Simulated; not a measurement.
# Sr3Te3: results and run times by method

Sr3Te3 has 6 atoms, and is taken here as neutral and with spin multiplicity 3, which need not be its ground state. A run at the PBE0-D4/def2-TZVPD level (276 basis functions) needed 28 s, on 4 threads of an Arm Neoverse V2. Every run below took under a minute.

Neighbour distances: Sr–Te 3.10 to 3.27 Å, Sr–Sr 3.48 to 4.29 Å. Single points, run with an electronic-structure code. Settings: def2-TZVPD (276 functions); unrestricted; no search from other starts; core potential. Hardware for each run: 4 threads of an Arm Neoverse V2.

| Method | Energy (hartree) | Wall time | Notes |
| --- | --- | --- | --- |
| PBE-D4 | −896.50570 | 15 s | started from an earlier run |
| r²SCAN-D4 | −896.88283 | 37 s | started from an earlier run |
| PBE0-D4 | −896.54302 | 28 s |  |

No ratio to PBE-D4 is drawn for r²SCAN-D4 or PBE0-D4, because of different settings or a start from an earlier run.

The PBE0-D4 run was launched with `dft run in.yaml --threads 4 --pin off --events-out ev --progress --plain --max-ram 4787MiB`.

Each time is the wall time of a single run on a host shared with other jobs, which makes it rough. The program was a development build of December 2026, and later builds may differ in speed. The results hold for the settings shown, and need not be converged.
